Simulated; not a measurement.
# What PBE and r²SCAN cost for NaLaO2

The system is a crystal of composition NaLaO2. A run at the r²SCAN level (8 atoms, 8×8×4 k mesh) needed 17 s, on 2 threads of an Arm Neoverse V2.

Cell: 8 atoms, space group P4/nmm, edges of 3.560, 3.560 and 10.123 Å, angles of 90°, 16.04 Å³ per atom. Single points with forces, stress and bands on a path, run with an electronic-structure code. Settings: an 8×8×4 k mesh; no spin polarisation. Each one ran with 2 threads of an Arm Neoverse V2.
- PBE (plane waves to 420 eV with PAW): 6.9 s; gap 1.37 eV, pressure 1.7 GPa, largest force 0.076 eV/Å
- r²SCAN (plane waves to 500 eV with PAW): 17 s; gap 1.71 eV, pressure 0.0 GPa, largest force 0.002 eV/Å

No ratio is drawn from the two times, since the runs differ in settings.

The r²SCAN run was launched with `dft run input.yaml --threads 2 --pin off --max-ram 3686MiB --backend cpu --events-out ev --progress --plain --runs-dir out`.

Each time is the wall time of a single run on a shared host, where other jobs can slow it. The program was a development build of December 2026, and later builds may differ in speed. Gaps are read on the k mesh, which can miss the band edges. Results belong to these settings; their convergence is not shown here.
